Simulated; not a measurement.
# Timings for C2HBrClF3: PBE, CCSD(T) and more

C2HBrClF3 has 8 atoms, and is taken here with a charge of +1 and with spin multiplicity 2. A run at the CCSD(T)/def2-TZVPP level (259 basis functions) finished in 29 s, on one NVIDIA H100 GPU and 2 threads of an AMD EPYC 7R13 (Zen 3).

Neighbour distances include: C–Br 1.94 Å, C–Cl 1.75 Å, C–F 1.33 to 1.35 Å, C–C 1.54 Å. Single points, computed with an electronic-structure code. Settings: unrestricted.

| Method | Basis | Energy (hartree) | Correlation energy (hartree) | Wall time | Hardware | Notes |
| --- | --- | --- | --- | --- | --- | --- |
| PBE-D4 | def2-TZVPP (259 functions) | −3409.53789 | – | 36 s | 2 threads, AMD EPYC 7R13 (Zen 3) |  |
| r²SCAN-D4 | def2-TZVPP (259 functions) | −3410.25916 | – | 67 s | 2 threads, AMD EPYC 7R13 (Zen 3) |  |
| B3LYP-D4 | def2-TZVPP (259 functions) | −3410.50571 | – | 72 s | 2 threads, AMD EPYC 7R13 (Zen 3) |  |
| PBE0-D4 | def2-TZVPP (259 functions) | −3409.64172 | – | 54 s | 2 threads, AMD EPYC 7R13 (Zen 3) |  |
| ωB97M-V | def2-TZVPP (259 functions) | −3410.18970 | – | 2.4 min | 2 threads, AMD EPYC 7R13 (Zen 3) |  |
| B2PLYP | def2-TZVPP (259 functions) | −3409.71118 | – | 94 s | 2 threads, AMD EPYC 7R13 (Zen 3) | 19 frozen orbitals |
| MP2 | def2-QZVPP (474 functions) | −3408.31145 | −1.92378 | 28 s | 1 × NVIDIA H100 + 2 threads, AMD EPYC 7R13 (Zen 3) | 19 frozen orbitals |
| CCSD(T) | def2-TZVPP (259 functions) | −3407.89383 | −1.58481 | 29 s | 1 × NVIDIA H100 + 2 threads, AMD EPYC 7R13 (Zen 3) | 19 frozen orbitals |

No ratio to PBE-D4/def2-TZVPP is drawn for the higher levels, because of different hardware or settings or searches for a lower state.

The CCSD(T)/def2-TZVPP run was launched with `dft run in.yaml --threads 2 --pin off --events-out ev --progress --plain --max-ram 22528MiB --backend cuda --devices 0, --max-vram 18GiB`.

Each time is the wall time of a single run on a host shared with other jobs, which makes it rough. Other jobs may have used the GPU too. The program was a development build of December 2026, and later builds may differ in speed. Unless noted, its times include a search for a lower state from other starts. The results hold for the settings shown, and need not be converged.
